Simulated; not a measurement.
Timings for Cd2Zn3O5: PBE and r²SCAN

The system is a crystal of composition Cd2Zn3O5. A run at the r²SCAN level (10 atoms, 14×14×14 k mesh) finished in 16 min, on 4 threads of an Intel Xeon at 2.5 GHz (Skylake/Cascade Lake).

Cell: 10 atoms, space group Imm2, edges of 9.153 Å, angles of 158.7°, 37.1° and 150°, 13.93 Å³ per atom. Single points with forces, stress, bands on a path, DOS, Bader charges and populations, computed with an electronic-structure code. Settings: a 14×14×14 k mesh; no spin polarisation. Hardware for each run: 4 threads of an Intel Xeon at 2.5 GHz (Skylake/Cascade Lake).

Method  Basis        Gap (eV)  Pressure (GPa)  Largest force (eV/Å)  Wall time  Notes
PBE     PAW, 420 eV  0.13      0.0             0.003                 9.2 min    also fields on a grid
r²SCAN  PAW, 500 eV  0.49      −4.9            0.041                 16 min

No ratio is drawn from the two times, since the runs differ in settings.

The r²SCAN run was launched with:
    dft run input.yaml --threads 4 --pin off --max-ram 8192MiB --backend cpu --events-out ev --progress --plain --runs-dir out

Each time is the wall time of a single run on a shared host, where other jobs can slow it. The times of the program are those of a development build of December 2026. Gaps are read on the k mesh, which can miss the band edges. The results hold for the settings shown, and need not be converged.
